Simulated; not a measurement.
C2H2OSe: results and run times by method

C2H2OSe has 6 atoms, and is taken here as neutral and with spin multiplicity 1. A run at the CCSD(T)/def2-TZVPP level (169 basis functions) finished in 68 s, on 2 threads of an Arm Neoverse V1.

Neighbour distances include: C–Se 1.84 to 2.06 Å, C–O 1.34 Å, C–C 1.45 Å, O–H 0.97 Å. Single points, computed with an electronic-structure code. Settings: def2-TZVPP (169 functions). Hardware for each run: 2 threads of an Arm Neoverse V1.

Method     Energy (hartree)  Correlation energy (hartree)  HOMO–LUMO gap (eV)  Wall time  Notes
PBE-D4     −2553.60514       –                             –                   2.0 s
r²SCAN-D4  −2554.03794       –                             –                   4.2 s
B3LYP-D4   −2554.17020       –                             –                   2.9 s
PBE0-D4    −2553.67411       –                             3.60                2.8 s
ωB97M-V    −2553.94217       –                             –                   9.5 s
CCSD(T)    −2552.39822       −0.86868                      –                   68 s       12 frozen orbitals

On like hardware and at like settings, r²SCAN-D4 took about 2.0 times as long as PBE-D4, ωB97M-V about 4.6 times and CCSD(T) about 33 times.

The CCSD(T) run was launched with:
    dft run in.yaml --threads 2 --pin off --events-out ev --progress --plain --max-ram 4352MiB

Times are wall-clock times, each measured once on a host shared with other jobs, which makes it rough. The program was a development build of December 2026, and later builds may differ in speed. Unless noted, its times include a search for a lower state from other starts. Results belong to these settings; their convergence is not shown here.
